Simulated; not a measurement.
# How long does CCSD(T) take for CH2Li?

CH2Li has 4 atoms, and is taken here with a charge of −1 and with spin multiplicity 1. A run at the CCSD(T)/def2-TZVPPD level (93 basis functions) needed 3.8 s, on 2 threads of an Arm Neoverse V2. Every run below took under ten seconds.

Neighbour distances: Li–C 2.06 Å, C–H 1.12 Å, Li–H 1.73 Å. Single points, computed with an electronic-structure code. Settings: def2-TZVPPD (93 functions). Each run used 2 threads of an Arm Neoverse V2.
- PBE-D4: 1.1 s; energy −46.57202 hartree
- r²SCAN-D4: 1.9 s; energy −46.61614 hartree
- B3LYP-D4: 1.1 s; energy −46.68112 hartree
- PBE0-D4: 1.1 s; energy −46.57959 hartree, HOMO–LUMO gap 1.96 eV
- ωB97M-V: 5.0 s; energy −46.62971 hartree
- CCSD(T) (1 frozen orbital): 3.8 s; energy −46.55718 hartree, correlation energy −0.24877 hartree

At the same numerical settings on the same kind of machine, r²SCAN-D4 took about 1.8 times as long as PBE-D4, ωB97M-V about 4.5 times and CCSD(T) about 3.5 times. The highest filled level lies above zero in at least one run, where the extra charge is then held only by the finite basis.

The CCSD(T) run was launched with `dft run in.yaml --threads 2 --pin off --events-out ev --progress --plain --max-ram 4352MiB`.

Times are wall-clock times, each measured once on a host shared with other jobs, which makes it rough. The times of the program are those of a development build of December 2026. Unless noted, its times include a search for a lower state from other starts. The results hold for the settings shown, and need not be converged.
